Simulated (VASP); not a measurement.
# The cost of calculations on TcCo

The system is a crystal of composition TcCo. A run at the r²SCAN level (4 atoms, 6×12×7 k mesh) finished in 7.4 min in VASP, with 1 MPI rank on an Intel Xeon Platinum 8259CL (Cascade Lake).

Cell: 4 atoms, space group P-6m2, edges of 5.317, 2.658 and 4.133 Å, angles of 90°, 90° and 120°, 12.65 Å³ per atom. Single points with forces and stress, computed with VASP 6.6.1. Settings: no spin polarisation.

| Method | Basis | k mesh | Gap (eV) | Pressure (GPa) | Wall time | Hardware |
| --- | --- | --- | --- | --- | --- | --- |
| PBEsol | PAW (Co, Tc_pv), 600 eV | 12×12×7 | none | −13.2 | 9.9 min | 1 MPI rank, AMD EPYC (Zen 3) |
| r²SCAN | PAW (Co, Tc_pv), 520 eV | 6×12×7 | none | −9.0 | 7.4 min | 1 MPI rank, Intel Xeon Platinum 8259CL (Cascade Lake) |

No ratio is drawn from the two times, since the runs differ in hardware and settings. The time of r²SCAN includes a first step with PBE, which took 2.2 min.

Each step of the r²SCAN run was launched with `mpirun -np 1 vasp_std > vasp.out`.

Each time is the wall time of a single run on a shared host, where other jobs can slow it. Results belong to these settings; their convergence is not shown here.
